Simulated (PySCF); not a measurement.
Timings for C2H10AlNSi: SVWN5, MP2 and more

C2H10AlNSi (SMILES C[NH][AlH][CH2][SiH3]) has 15 atoms, and is taken here as neutral and with spin multiplicity 1. A run at the MP2/def2-SVP level (128 basis functions) needed 57 s in PySCF, on 1 thread of an Intel Xeon at 2.7 GHz.

Neighbour distances include: Al–N 1.79 Å, Si–C 1.90 Å, Al–C 1.99 Å, C–N 1.46 Å. Single points with forces, computed with PySCF 2.14.0. Hardware for each run: 1 thread of an Intel Xeon at 2.7 GHz.

Method  Basis                     Energy (hartree)  Correlation energy (hartree)  HOMO–LUMO gap (eV)  Dipole (D)  Wall time  Notes
SVWN5   6-31G** (128 functions)   −665.42008        –                             4.30                2.23        83 s
HF      def2-SVP (128 functions)  −666.61792        –                             12.56               1.80        23 s
B3LYP   6-31G* (103 functions)    −668.93407        –                             5.97                2.03        86 s       Cartesian functions
PBE0    def2-SVP (128 functions)  −668.25139        –                             6.48                2.07        2.1 min
MP2     def2-SVP (128 functions)  −667.24512        −0.62720                      –                   –           57 s       13 frozen orbitals

With matching settings and hardware, MP2/def2-SVP took about 0.45 times as long as PBE0/def2-SVP. A ratio under one can come from fewer iterations or a quieter host.

The MP2/def2-SVP run was launched with:
    OMP_NUM_THREADS=1 python input.py

Each time is the wall time of a single run on a shared host, where other jobs can slow it. The results hold for the settings shown, and need not be converged.
